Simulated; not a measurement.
# InSi2H4Cl: results and run times by method

InSi2H4Cl has 8 atoms, and is taken here as neutral and with spin multiplicity 1. A run at the CCSD(T)/def2-SVP level (100 basis functions) finished in 3.9 s, on 2 threads of an Intel Xeon 6975P-C (Granite Rapids).

Neighbour distances include: In–Cl 3.02 Å, In–Si 2.81 Å, Si–Cl 2.23 Å, Si–Si 2.36 Å. Single points, computed with an electronic-structure code. Settings: core potential. Each one ran with 2 threads of an Intel Xeon 6975P-C (Granite Rapids).

| Method | Basis | Energy (hartree) | Correlation energy (hartree) | HOMO–LUMO gap (eV) | Dipole (D) | Wall time | Notes |
| --- | --- | --- | --- | --- | --- | --- | --- |
| PBE0 | def2-TZVPD (224 functions) | −1231.41502 | – | 3.64 | 3.29 | 5.7 s | also forces |
| MP2 | def2-TZVPP (232 functions) | −1229.69647 | −0.70701 | – | – | 4.8 s | 19 frozen orbitals |
| CCSD(T) | def2-SVP (100 functions) | −1229.09471 | −0.47060 | – | – | 3.9 s | 19 frozen orbitals |

No ratio to PBE0/def2-TZVPD is drawn for MP2/def2-TZVPP or CCSD(T)/def2-SVP, since the runs differ in settings.

Another geometry was used too. Neighbour distances include: In–Cl 2.55 Å, In–Si 2.88 Å, Si–Cl 2.56 Å, Si–Si 2.33 Å. Single point, run with an electronic-structure code. Settings: def2-SVP (100 functions); no search from other starts; core potential. r²SCAN-D4 took 1.0 s on 2 threads of an Intel Xeon 6975P-C (Granite Rapids). Result: energy −1231.42183 hartree, HOMO–LUMO gap 3.06 eV.

The CCSD(T)/def2-SVP run was launched with `dft run input.yaml --threads 2 --pin off --max-ram 4350MiB --events-out events.jsonl --progress --plain --runs-dir runs`.

Each time is the wall time of a single run on a shared host, where other jobs can slow it. The times of the program are those of a development build of December 2026. Unless noted, its times include a search for a lower state from other starts. The results hold for the settings shown, and need not be converged.
